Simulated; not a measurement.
# How long does HSE06 take for Si15C15P?

The system is a supercell of composition Si15C15P. A run at the HSE06 level (31 atoms, 1×1×1 shifted k mesh) finished in 27 s, on 8 threads of an Intel Xeon Platinum 8259CL (Cascade Lake), building on an earlier run. Every run below took under a minute.

Cell: 31 atoms, edges of 7.586 Å, angles of 109.5°, 10.84 Å³ per atom. Single points with forces, computed with an electronic-structure code. Settings: a 1×1×1 shifted k mesh; spin-polarised; total moment held. Each run used 8 threads of an Intel Xeon Platinum 8259CL (Cascade Lake).
- PBE (plane waves to 550 eV with PAW (an earlier set)): 4.6 s; gap 0.79 eV, largest force 0.006 eV/Å, net moment 1.00 μB
- r²SCAN (plane waves to 500 eV with PAW (an earlier set)): 8.7 s; gap 1.38 eV, largest force 0.557 eV/Å, net moment 1.00 μB
- HSE06 (plane waves to 420 eV with PAW (an earlier set); started from an earlier run; also populations, field gradients and analysis of states): 27 s; largest force 0.421 eV/Å

No ratio to PBE is drawn for r²SCAN or HSE06, since the runs differ in settings. At one k point in this cell, the results of HSE06 may be off.

The HSE06 run was launched with `dft run input.yaml --threads 8 --pin off --max-ram 18841MiB --backend cpu --events-out ev --progress --plain --runs-dir out`.

Each time is the wall time of a single run on a shared host, where other jobs can slow it. The program was a development build of December 2026, and later builds may differ in speed. With spin, its times can include a search for a lower state. Gaps lie between the cell's highest filled and lowest empty level on the k mesh. The 1×1×1 mesh is coarse, and a denser one would cost more. Results belong to these settings; their convergence is not shown here.
